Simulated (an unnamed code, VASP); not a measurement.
What LDA and r²SCAN cost for LiAg3

The system is a crystal of composition LiAg3. A run at the r²SCAN level (4 atoms, 10×10×10 k mesh) needed 3.8 min in VASP, with 1 MPI rank on an AMD EPYC (Zen 5).

Cell: 4 atoms, space group Pm-3m, edges of 4.045 Å, angles of 90°, 16.55 Å³ per atom. Single points, computed with VASP 6.6.1. Settings: no spin polarisation.

Method  Basis                    k mesh    Gap (eV)  Pressure (GPa)  Wall time  Hardware
LDA     PAW (Ag, Li_sv), 750 eV  5×5×5     none      −5.6            13 s       1 MPI rank, Intel Xeon Platinum 8375C (Ice Lake)
PBEsol  PAW (Ag, Li_sv), 520 eV  7×7×7     none      –               28 s       1 MPI rank, Intel Xeon Platinum 8259CL (Cascade Lake)
r²SCAN  PAW (Ag, Li_sv), 520 eV  10×10×10  none      –               3.8 min    1 MPI rank, AMD EPYC (Zen 5)

No ratio to LDA is drawn for r²SCAN, since the runs differ in hardware and settings. The time of r²SCAN includes a first step with PBE, which took 38 s.

Starting cell: 4 atoms, space group Pm-3m, edges of 4.032 Å, angles of 90°, 16.39 Å³ per atom. Relaxation of cell and atoms, computed with the unnamed code. Further output: fields on a grid. Settings: plane waves to 500 eV with PAW; a 12×12×12 k mesh; no spin polarisation; r²SCAN. Result: relaxed volume 16.53 Å³/atom, no gap.

Each step of the r²SCAN (VASP) run was launched with:
    mpirun -np 1 vasp_std > vasp.out

Each time is the wall time of a single run on a host shared with other jobs, which makes it rough. The unnamed code was a development build of December 2026. Results belong to these settings; their convergence is not shown here.
